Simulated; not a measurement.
What HF and r²SCAN cost for PHTeS

PHTeS (SMILES P=[Te]=S) has 4 atoms, and is taken here as neutral and with spin multiplicity 1. A run at the r²SCAN-D4/def2-SVP level (67 basis functions) finished in 1.1 s, on 2 threads of an Arm Neoverse V1. Every run below took under ten seconds.

Neighbour distances: Te–S 2.27 Å, P–Te 2.38 Å, P–H 1.39 Å. Single points, run with an electronic-structure code. Each one ran with 2 threads of an Arm Neoverse V1.

Method     Basis                    Energy (hartree)  Wall time  Notes
r²SCAN-D4  def2-SVP (67 functions)  −1007.97004       1.1 s      no search from other starts; core potential
HF         STO-3G (46 functions)    −7277.69743       0.44 s

No ratio is drawn from the two times, since the runs differ in settings.

The r²SCAN-D4/def2-SVP run was launched with:
    dft run input.yaml --threads 2 --pin off --max-ram 4350MiB --events-out events.jsonl --progress --plain --runs-dir runs

Each time is the wall time of a single run on a host shared with other jobs, which makes it rough. The times of the program are those of a development build of December 2026. Unless noted, its times include a search for a lower state from other starts. The results hold for the settings shown, and need not be converged.
